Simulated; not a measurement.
C3H10HfO4: results and run times by method

C3H10HfO4 has 18 atoms, and is taken here as neutral and with spin multiplicity 1. A run at the CCSD(T)/def2-TZVPP level needed 33 s, on one NVIDIA H100 GPU and 2 threads of an AMD EPYC 7R13 (Zen 3). Every run below took under a minute.

Neighbour distances: Hf–O 1.93 to 1.94 Å, C–O 1.38 Å, O–H 0.95 Å, C–H 1.11 Å. Single points, computed with an electronic-structure code. Settings: def2-TZVPP; core potential. Each one ran with one NVIDIA H100 GPU and 2 threads of an AMD EPYC 7R13 (Zen 3).

Method     Energy (hartree)  Dipole (D)  Wall time  Notes
PBE-D4     −469.21935        0.27        4.0 s      also forces
r²SCAN-D4  −469.47960        0.28        4.0 s      also forces
B3LYP-D4   −469.72519        0.26        3.6 s      also forces
PBE0-D4    −469.19832        0.27        3.3 s      also forces
ωB97M-V    −469.43647        0.30        6.0 s      also forces
PBE-QIDH   −469.05543        –           3.9 s
MP2        −468.58732        –           2.4 s
CCSD(T)    −468.69220        –           33 s

No ratio to PBE-D4 is drawn for the higher levels, because of different settings or a GPU on a shared host.

Each time is the wall time of a single run on a shared host, where other jobs can slow it. Other jobs may have used the GPU too. The program was a development build of December 2026, and later builds may differ in speed. Unless noted, its times include a search for a lower state from other starts. The results hold for the settings shown, and need not be converged.
